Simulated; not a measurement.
# How long does r²SCAN take for C2HAlN?

C2HAlN (SMILES [CH]1[C]2=[N][Al]12) has 5 atoms, and is taken here as neutral and with spin multiplicity 2. A run at the r²SCAN-D4/def2-SVP level (65 basis functions) needed 4.2 s, on 1 thread of an Intel Xeon at 2.5 GHz (Skylake/Cascade Lake).

Neighbour distances include: Al–N 1.93 Å, Al–C 2.06 to 2.11 Å, C–N 1.24 Å, C–C 1.32 Å. Single points, run with an electronic-structure code. Settings: unrestricted. Each one ran with 1 thread of an Intel Xeon at 2.5 GHz (Skylake/Cascade Lake).

| Method | Basis | Energy (hartree) | Wall time | Notes |
| --- | --- | --- | --- | --- |
| r²SCAN-D4 | def2-SVP (65 functions) | −373.60981 | 4.2 s | no search from other starts |
| HF | STO-3G (25 functions) | −368.01358 | 0.84 s |  |

No cost ratio is given, since the runs differ in settings. ⟨S²⟩ of the unrestricted determinant reaches 1.07, against 0.75 for a pure spin state.

The r²SCAN-D4/def2-SVP run was launched with `dft run input.yaml --threads 1 --pin off --max-ram 2610MiB --events-out events.jsonl --progress --plain --runs-dir runs`.

Times are wall-clock times, each measured once on a shared host, where other jobs can slow it. The times of the program are those of a development build of December 2026. Unless noted, its times include a search for a lower state from other starts. Results belong to these settings; their convergence is not shown here.
